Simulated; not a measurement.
# How long does r²SCAN take for C2FLiS?

C2FLiS (SMILES FS[C]1=[C+][Li-]1) has 5 atoms, and is taken here as neutral and with spin multiplicity 1. A run at the r²SCAN-D4/def2-SVP level (69 basis functions) took 2.2 s, on 1 thread of an Arm Neoverse V1.

Neighbour distances: S–F 1.74 Å, C–S 1.69 Å, C–C 1.23 Å, Li–C 1.85 to 2.33 Å. Single points, computed with an electronic-structure code. Hardware for each run: 1 thread of an Arm Neoverse V1.

| Method | Basis | Energy (hartree) | Wall time | Notes |
| --- | --- | --- | --- | --- |
| r²SCAN-D4 | def2-SVP (69 functions) | −581.27057 | 2.2 s | no search from other starts |
| HF | STO-3G (29 functions) | −573.22396 | 0.16 s |  |

No ratio is drawn from the two times, since the runs differ in settings.

The r²SCAN-D4/def2-SVP run was launched with `dft run input.yaml --threads 1 --pin off --max-ram 2610MiB --events-out events.jsonl --progress --plain --runs-dir runs`.

Times are wall-clock times, each measured once on a shared host, where other jobs can slow it. The times of the program are those of a development build of December 2026. Unless noted, its times include a search for a lower state from other starts. Results belong to these settings; their convergence is not shown here.
